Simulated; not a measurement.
# Timings for AlSi2H2OCl: MP2 and CCSD(T)

AlSi2H2OCl has 7 atoms, and is taken here as neutral and with spin multiplicity 1. A run at the CCSD(T)/def2-SVP level (96 basis functions) finished in 19 s, on 1 thread of an AMD EPYC (Zen 3). Every run below took under a minute.

Neighbour distances include: Si–Cl 2.08 Å, Si–Si 2.59 Å, Al–Si 2.43 to 2.46 Å, Si–O 1.70 to 1.72 Å. Single points, run with an electronic-structure code. Hardware for each run: 1 thread of an AMD EPYC (Zen 3).
- MP2 (def2-TZVPP, 227 functions; 21 frozen orbitals): 35 s; energy −1356.14252 hartree, correlation energy −0.72833 hartree
- CCSD(T) (def2-SVP, 96 functions; 21 frozen orbitals): 19 s; energy −1355.48911 hartree, correlation energy −0.62994 hartree

No ratio is drawn from the two times, since the runs differ in settings.

The CCSD(T)/def2-SVP run was launched with `dft run input.yaml --threads 1 --pin off --max-ram 2610MiB --events-out events.jsonl --progress --plain --runs-dir runs`.

Each time is the wall time of a single run on a shared host, where other jobs can slow it. The program was a development build of December 2026, and later builds may differ in speed. Unless noted, its times include a search for a lower state from other starts. The results hold for the settings shown, and need not be converged.
